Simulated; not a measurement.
# How long does MP2 take for Cd4Se3?

Cd4Se3 has 7 atoms, and is taken here with a charge of +1 and with spin multiplicity 2. A run at the MP2/def2-SVP level (220 basis functions) finished in 58 s, on 4 threads of an Arm Neoverse N1, building on an earlier run.

Neighbour distances: Cd–Cd 2.81 to 2.82 Å, Cd–Se 2.63 to 3.30 Å, Se–Se 2.33 to 2.37 Å. Single points, run with an electronic-structure code. Settings: unrestricted; no search from other starts; core potential; started from an earlier run. Each run used 4 threads of an Arm Neoverse N1.

| Method | Basis | Energy (hartree) | Correlation energy (hartree) | Wall time | Notes |
| --- | --- | --- | --- | --- | --- |
| PBE-D4 | def2-SVP (220 functions) | −7873.56931 | – | 17 s |  |
| r²SCAN-D4 | def2-TZVP (304 functions) | −7875.84329 | – | 61 s |  |
| PBE0-D4 | def2-SVP (220 functions) | −7873.73423 | – | 38 s |  |
| MP2 | def2-SVP (220 functions) | −7868.02683 | −2.18136 | 58 s | 27 frozen orbitals |

No ratio to PBE-D4/def2-SVP is drawn for r²SCAN-D4/def2-TZVP, PBE0-D4/def2-SVP or MP2/def2-SVP, because of different settings or a start from an earlier run.

The MP2/def2-SVP run was launched with `dft run in.yaml --threads 4 --pin off --events-out ev --progress --plain --max-ram 6963MiB`.

Each time is the wall time of a single run on a shared host, where other jobs can slow it. The times of the program are those of a development build of December 2026. Results belong to these settings; their convergence is not shown here.
